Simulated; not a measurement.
# C4H6Br2N2Pt at 5 levels of theory: results, times and hardware

C4H6Br2N2Pt has 15 atoms, and is taken here as neutral and with spin multiplicity 1. A run at the RPA@PBE/def2-SVP level (210 basis functions) finished in 11 s, on 4 threads of an Arm Neoverse V2, building on an earlier run.

Neighbour distances: Pt–Br 2.48 Å, Pt–C 1.91 Å, C–N 1.17 to 1.41 Å, C–H 1.10 Å. Single points, computed with an electronic-structure code. Settings: no search from other starts; core potential; started from an earlier run. Hardware for each run: 4 threads of an Arm Neoverse V2.
- PBE-D4 (def2-SVP, 210 functions): 3.5 s; energy −5531.43366 hartree, HOMO–LUMO gap 3.30 eV
- r²SCAN-D4 (def2-TZVP, 358 functions): 14 s; energy −5533.28361 hartree, HOMO–LUMO gap 3.73 eV
- PBE0-D4 (def2-SVP, 210 functions): 6.0 s; energy −5531.56107 hartree, HOMO–LUMO gap 5.21 eV
- MP2 (def2-SVP, 210 functions; 24 frozen orbitals): 6.5 s; energy −5528.07233 hartree, correlation energy −1.71860 hartree
- RPA@PBE (def2-SVP, 210 functions; 24 frozen orbitals): 11 s; energy −5528.73783 hartree, correlation energy −2.50202 hartree

No ratio to PBE-D4/def2-SVP is drawn for the higher levels, because of different settings or a start from an earlier run.

The RPA@PBE/def2-SVP run was launched with `dft run in.yaml --threads 4 --pin off --events-out ev --progress --plain --max-ram 4787MiB`.

Times are wall-clock times, each measured once on a host shared with other jobs, which makes it rough. The program was a development build of December 2026, and later builds may differ in speed. Results belong to these settings; their convergence is not shown here.
